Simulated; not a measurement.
# The cost of calculations on CHNaO

CHNaO (SMILES [CH+]1[O][Na-]1) has 4 atoms, and is taken here as neutral and with spin multiplicity 1. A run at the CCSD(T)/def2-TZVPP level (108 basis functions) finished in 5.1 s, on 1 thread of an Intel Xeon 6975P-C (Granite Rapids).

Neighbour distances: Na–O 1.94 Å, Na–C 2.19 Å, C–O 1.25 Å, C–H 1.14 Å. Single points, run with an electronic-structure code. Hardware for each run: 1 thread of an Intel Xeon 6975P-C (Granite Rapids).

| Method | Basis | Energy (hartree) | HOMO–LUMO gap (eV) | Wall time | Notes |
| --- | --- | --- | --- | --- | --- |
| r²SCAN-D4 | def2-SVP (48 functions) | −275.92611 | 1.77 | 0.68 s | no search from other starts |
| HF | STO-3G (20 functions) | −271.60126 | – | 0.08 s |  |

No cost ratio is given, since the runs differ in settings.

Another geometry was used too. Neighbour distances: Na–O 2.24 Å, Na–C 2.25 Å, C–O 1.25 Å, C–H 1.15 Å. Single point, computed with an electronic-structure code. Settings: def2-TZVPP (108 functions). CCSD(T) (3 frozen orbitals) took 5.1 s on 1 thread of an Intel Xeon 6975P-C (Granite Rapids). Result: energy −275.75796 hartree, correlation energy −0.59407 hartree.

The CCSD(T)/def2-TZVPP run was launched with `dft run input.yaml --threads 1 --pin off --max-ram 2610MiB --events-out events.jsonl --progress --plain --runs-dir runs`.

Each time is the wall time of a single run on a host shared with other jobs, which makes it rough. The times of the program are those of a development build of December 2026. Unless noted, its times include a search for a lower state from other starts. Results belong to these settings; their convergence is not shown here.
